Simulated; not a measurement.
# How long does CCSDT(Q) take for CH5O?

CH5O has 7 atoms, and is taken here as neutral and with spin multiplicity 2. A run at the CCSDT(Q)/cc-pVDZ level (53 basis functions) finished in 13 s, on one NVIDIA H100 GPU and 2 threads of an AMD EPYC 7R13 (Zen 3).

Neighbour distances: O–H 0.96 to 1.04 Å, C–H 1.08 Å. No bond of normal length joins H2O and CH3, which come within 1.57 Å. The geometry need not be a minimum. Single points, run with an electronic-structure code. Settings: cc-pVDZ (53 functions).

| Method | Energy (hartree) | Correlation energy (hartree) | Dipole (D) | Wall time | Hardware | Notes |
| --- | --- | --- | --- | --- | --- | --- |
| PBE | −116.10163 | – | – | 0.81 s | 1 thread, AMD EPYC 7R13 (Zen 3) | unrestricted |
| revPBE | −116.21286 | – | – | 0.87 s | 1 thread, AMD EPYC 7R13 (Zen 3) | unrestricted |
| r²SCAN | −116.18743 | – | 2.07 | 1.7 s | 1 thread, AMD EPYC 7R13 (Zen 3) | unrestricted; also forces |
| HF | −115.56580 | – | – | 0.30 s | 1 thread, AMD EPYC 7R13 (Zen 3) | unrestricted |
| B3LYP | −116.25216 | – | – | 0.97 s | 1 thread, AMD EPYC 7R13 (Zen 3) | unrestricted |
| PBE0 | −116.11524 | – | 2.11 | 1.2 s | 1 thread, AMD EPYC 7R13 (Zen 3) | unrestricted; also forces |
| ωB97M-V | −116.17890 | – | 2.14 | 4.2 s | 1 thread, AMD EPYC 7R13 (Zen 3) | unrestricted; also forces |
| B2PLYP | −116.12722 | – | – | 1.2 s | 1 thread, AMD EPYC 7R13 (Zen 3) | 2 frozen orbitals; unrestricted |
| RPA@PBE | −116.11186 | −0.56569 | – | 1.2 s | 1 thread, AMD EPYC 7R13 (Zen 3) | 2 frozen orbitals; unrestricted |
| MRCISD+Q(3,3) | −115.93962 | – | – | 12 s | 1 × NVIDIA H100 + 2 threads, AMD EPYC 7R13 (Zen 3) | frozen core; restricted open-shell |
| CCSD(T) | −115.94328 | −0.37748 | – | 7.0 s | 1 thread, AMD EPYC 7R13 (Zen 3) | 2 frozen orbitals; unrestricted; also forces |
| CCSDT(Q) | −115.94465 | −0.37885 | – | 13 s | 1 × NVIDIA H100 + 2 threads, AMD EPYC 7R13 (Zen 3) | 2 frozen orbitals; unrestricted |

No ratio to PBE is drawn for the higher levels, because of different hardware or settings or searches for a lower state. CCSDT(Q) lies 1.37 millihartree below CCSD(T).

The CCSDT(Q) run was launched with `dft run in.yaml --threads 2 --pin off --events-out ev --progress --plain --max-ram 24576MiB --backend cuda --devices 0, --max-vram 18GiB`.

Each time is the wall time of a single run on a host shared with other jobs, which makes it rough. Other jobs may have used the GPU too. The program was a development build of December 2026, and later builds may differ in speed. Unless noted, its times include a search for a lower state from other starts. Results belong to these settings; their convergence is not shown here.
